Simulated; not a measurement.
# SnGeSiH4 at 2 levels of theory: results, times and hardware

SnGeSiH4 (SMILES [SiH]=[Sn+][GeH3]) has 7 atoms, and is taken here with a charge of +1 and with spin multiplicity 2. A run at the r²SCAN-D4/def2-SVP level (96 basis functions) took 1.8 s, on 2 threads of an Intel Xeon 6975P-C (Granite Rapids). Every run below took under ten seconds.

Neighbour distances: Sn–Ge 2.76 Å, Sn–Si 2.63 Å, Ge–H 1.51 to 1.55 Å, Si–H 1.55 Å. Single points, computed with an electronic-structure code. Settings: unrestricted. Hardware for each run: 2 threads of an Intel Xeon 6975P-C (Granite Rapids).

| Method | Basis | Energy (hartree) | Wall time | Notes |
| --- | --- | --- | --- | --- |
| r²SCAN-D4 | def2-SVP (96 functions) | −2582.53470 | 1.8 s | no search from other starts; core potential |
| HF | STO-3G (58 functions) | −8302.75582 | 5.1 s |  |

No cost ratio is given, since the runs differ in settings.

The r²SCAN-D4/def2-SVP run was launched with `dft run input.yaml --threads 2 --pin off --max-ram 4350MiB --events-out events.jsonl --progress --plain --runs-dir runs`.

Times are wall-clock times, each measured once on a host shared with other jobs, which makes it rough. The times of the program are those of a development build of December 2026. Unless noted, its times include a search for a lower state from other starts. The results hold for the settings shown, and need not be converged.
